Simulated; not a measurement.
C2H7BSi: results and run times by method

C2H7BSi has 11 atoms, and is taken here with a charge of +1 and with spin multiplicity 2. A run at the r²SCAN-D4/def2-SVP level (95 basis functions) finished in 3.9 s, on 2 threads of an Arm Neoverse V1.

Neighbour distances include: B–Si 1.94 Å, C–C 1.42 Å, B–C 1.73 Å, Si–H 1.46 to 1.47 Å. Single points, run with an electronic-structure code. Settings: unrestricted. Each run used 2 threads of an Arm Neoverse V1.

Method     Basis                    Energy (hartree)  Wall time  Notes
r²SCAN-D4  def2-SVP (95 functions)  −394.11939        3.9 s      no search from other starts
HF         STO-3G (31 functions)    −388.57537        0.18 s

No ratio is drawn from the two times, since the runs differ in settings.

The r²SCAN-D4/def2-SVP run was launched with:
    dft run input.yaml --threads 2 --pin off --max-ram 4350MiB --events-out events.jsonl --progress --plain --runs-dir runs

Each time is the wall time of a single run on a shared host, where other jobs can slow it. The times of the program are those of a development build of December 2026. Unless noted, its times include a search for a lower state from other starts. The results hold for the settings shown, and need not be converged.
